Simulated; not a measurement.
# How long does CCSD(T) take for C4H11BO?

C4H11BO (SMILES BOC(C)(C)C) has 17 atoms, and is taken here as neutral and with spin multiplicity 1. A run at the CCSD(T)/def2-SVP level (139 basis functions) needed 24 s, on 4 threads of an Arm Neoverse V2.

Neighbour distances include: C–O 1.44 Å, B–O 1.34 Å, C–C 1.52 Å, C–H 1.09 Å. Single points, run with an electronic-structure code. Each one ran with 4 threads of an Arm Neoverse V2.

| Method | Basis | Energy (hartree) | Correlation energy (hartree) | HOMO–LUMO gap (eV) | Dipole (D) | Wall time | Notes |
| --- | --- | --- | --- | --- | --- | --- | --- |
| LDA | def2-TZVPP (340 functions) | −256.91139 | – | 5.31 | – | 2.3 s |  |
| revPBE-D4 | def2-TZVPP (340 functions) | −259.20509 | – | 5.58 | – | 3.8 s |  |
| B97M-V | def2-TZVPP (340 functions) | −259.24894 | – | 6.18 | – | 16 s |  |
| r²SCAN-D4 | def2-TZVPP (340 functions) | −259.10028 | – | 6.20 | 2.05 | 8.5 s | also forces |
| HSE06-D4 | def2-TZVPP (340 functions) | −258.93024 | – | 7.16 | – | 6.0 s |  |
| PBE0-D4 | def2-TZVPP (340 functions) | −258.94680 | – | 7.95 | – | 5.5 s |  |
| r²SCAN0-D4 | def2-TZVPP (340 functions) | −259.07805 | – | 8.39 | – | 9.0 s |  |
| PBE-QIDH | def2-TZVPP (340 functions) | −258.90549 | – | – | – | 11 s | 6 frozen orbitals |
| MP2 | def2-TZVPP (340 functions) | −258.60644 | −1.04679 | – | – | 8.0 s | 6 frozen orbitals |
| RPA@PBE | def2-TZVPP (340 functions) | −259.25013 | −1.75231 | – | – | 12 s | 6 frozen orbitals |
| CCSD(T) | def2-SVP (139 functions) | −258.22139 | −0.95080 | – | – | 24 s | 6 frozen orbitals |

With matching settings and hardware, PBE-QIDH/def2-TZVPP took about 4.8 times as long as LDA/def2-TZVPP, MP2/def2-TZVPP about 3.5 times and RPA@PBE/def2-TZVPP about 5.2 times. No ratio to LDA/def2-TZVPP is drawn for r²SCAN-D4/def2-TZVPP or CCSD(T)/def2-SVP, since the runs differ in settings.

The CCSD(T)/def2-SVP run was launched with `dft run in.yaml --threads 4 --pin off --events-out ev --progress --plain --max-ram 11315MiB`.

Each time is the wall time of a single run on a host shared with other jobs, which makes it rough. The times of the program are those of a development build of December 2026. Unless noted, its times include a search for a lower state from other starts. Results belong to these settings; their convergence is not shown here.
